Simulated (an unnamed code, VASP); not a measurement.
The cost of calculations on Ti3Ag4N4

The system is an interface cell of composition Ti3Ag4N4. A run at the r²SCAN+rVV10 level (11 atoms, 10×10×1 k mesh) finished in 41 min in VASP, with 1 MPI rank on an AMD EPYC (Zen 5).

Cell: 11 atoms, edges of 3.003, 3.003 and 28.334 Å, angles of 90°, 90° and 120°. Single point with forces and fields on a grid, run with the unnamed code. Settings: plane waves to 420 eV with PAW (an earlier set); a 21×21×1 k mesh; no spin polarisation; PBE. Result: no gap, largest force 0.034 eV/Å.

Another structure of this composition: 11 atoms, edges of 2.988, 2.988 and 28.178 Å, angles of 90°, 90° and 120°. Single point with forces and stress, computed with VASP 6.6.1. Settings: plane waves to 580 eV with PAW (Ag, N, Ti_sv); a 10×10×1 k mesh; no spin polarisation. r²SCAN+rVV10 took 41 min with 1 MPI rank on an AMD EPYC (Zen 5). Result: no gap, largest force 0.097 eV/Å.

The time of r²SCAN+rVV10 includes a first step with PBE, which took 9.7 min.

Each step of the r²SCAN+rVV10 run was launched with:
    mpirun -np 1 vasp_std > vasp.out

Times are wall-clock times, each measured once on a shared host, where other jobs can slow it. Results belong to these settings; their convergence is not shown here.
